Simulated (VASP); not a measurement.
# SrFe2RhF4 at 2 levels of theory: results, times and hardware

The system is an interface cell of composition SrFe2RhF4. A run at the r²SCAN+U level (8 atoms, 4×5×2 shifted k mesh) finished in 13 min in VASP, with 1 MPI rank on an Intel Xeon.

Cell: 8 atoms, edges of 4.154, 3.417 and 8.526 Å, angles of 88.1°, 90.8° and 91.6°. Single points with forces, stress and populations, run with VASP 6.6.1. Settings: a 4×5×2 shifted k mesh; spin-polarised.
- PBE+U (plane waves to 520 eV with PAW (F, Fe, Rh_pv, Sr_sv); U = 5.77 eV on Fe): 8.0 min with 1 MPI rank on an AMD EPYC 9R14 (Zen 4); no gap, largest force 6.994 eV/Å, net moment 0.60 μB
- r²SCAN+U (plane waves to 580 eV with PAW (F, Fe, Rh_pv, Sr_sv); U = 2.05 eV on Fe; also fields on a grid): 13 min with 1 MPI rank on an Intel Xeon; gap 0.50 eV, largest force 7.352 eV/Å, net moment 1.00 μB

No ratio is drawn from the two times, since the runs differ in hardware and settings. The forces show that the atoms are well away from equilibrium. The time of r²SCAN+U includes a first step with PBE, which took 4.5 min.

Each step of the r²SCAN+U run was launched with `mpirun -np 1 vasp_std > vasp.out`.

Times are wall-clock times, each measured once on a host shared with other jobs, which makes it rough. Gaps lie between the cell's highest filled and lowest empty level on the k mesh. The results hold for the settings shown, and need not be converged.
